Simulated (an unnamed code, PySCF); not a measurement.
# C7H8S: results and run times by method

C7H8S (SMILES Cc1ccc(S)cc1) has 16 atoms, and is taken here as neutral and with spin multiplicity 1. A run at the CCSD(T)/def2-SVP level (156 basis functions) took 2.8 min in the unnamed code, on 2 threads of an Intel Xeon at 2.5 GHz (Skylake/Cascade Lake).

Neighbour distances: C–S 1.78 Å, C–C 1.39 to 1.51 Å, S–H 1.35 Å, C–H 1.09 to 1.10 Å. Single points, computed with the unnamed code. Hardware for each run: 2 threads of an Intel Xeon at 2.5 GHz (Skylake/Cascade Lake).

| Method | Basis | Energy (hartree) | Correlation energy (hartree) | Wall time | Notes |
| --- | --- | --- | --- | --- | --- |
| MP2 | def2-TZVPP (371 functions) | −668.67354 | −1.30077 | 78 s | 12 frozen orbitals |
| CCSD(T) | def2-SVP (156 functions) | −668.11020 | −1.16655 | 2.8 min | 12 frozen orbitals |

No ratio is drawn from the two times, since the runs differ in settings.

Another geometry was used too. Neighbour distances: C–S 1.77 Å, C–C 1.38 to 1.50 Å, S–H 1.33 Å, C–H 1.08 to 1.09 Å. TDDFT calculation with polarisability, run with PySCF 2.14.0 (with in-house routines). Settings: def2-SVPD (231 functions); density fitting; PBE0 (6 singlets and 2 triplets). Result: lowest singlet excitation 4.74 eV, HOMO–LUMO gap 5.78 eV.

Neighbour distances: C–S 1.77 Å, C–C 1.38 to 1.50 Å, S–H 1.33 Å, C–H 1.08 to 1.09 Å. Single point, computed with the unnamed code. Settings: def2-SVP (156 functions); no search from other starts. r²SCAN-D4 took 9.3 s on 2 threads of an Intel Xeon at 2.5 GHz (Skylake/Cascade Lake). Result: energy −669.24670 hartree, HOMO–LUMO gap 4.31 eV.

The CCSD(T)/def2-SVP run was launched with `dft run input.yaml --threads 2 --pin off --max-ram 5220MiB --events-out events.jsonl --progress --plain --runs-dir runs`.

Each time is the wall time of a single run on a host shared with other jobs, which makes it rough. The unnamed code was a development build of December 2026, and later builds may differ in speed. Unless noted, its times include a search for a lower state from other starts. The results hold for the settings shown, and need not be converged.
